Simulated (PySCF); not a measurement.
CCeO at 4 levels of theory: results, times and hardware

CCeO has 3 atoms, and is taken here with a charge of +3 and with spin multiplicity 1. A run at the TPSSh level (61 basis functions) took 5.0 s in PySCF, on 2 threads of an Intel Xeon at 2.5 GHz (Skylake/Cascade Lake), building on an earlier run. Every run below took under ten seconds.

Neighbour distances: Ce–C 2.72 Å, C–O 1.13 Å. Single points with forces, run with PySCF 2.14.0. Settings: Ce lcecp-1-SVP with ECP47, C def2-SVP, O def2-SVP (61 functions); density fitting; one f electron in the core, outside the multiplicity; started from an earlier run. Each one ran with 2 threads of an Intel Xeon at 2.5 GHz (Skylake/Cascade Lake).

Method  Energy (hartree)  HOMO–LUMO gap (eV)  Wall time
PBE     −143.99690        4.61                4.7 s
M06-L   −144.11095        5.43                6.1 s
r²SCAN  −144.06255        5.53                6.1 s
TPSSh   −144.11874        5.96                5.0 s

No ratio to PBE is drawn for M06-L, r²SCAN or TPSSh, because of a start from an earlier run.

The TPSSh run was launched with:
    OMP_NUM_THREADS=2 python run.py

Times are wall-clock times, each measured once on a host shared with other jobs, which makes it rough. The results hold for the settings shown, and need not be converged.
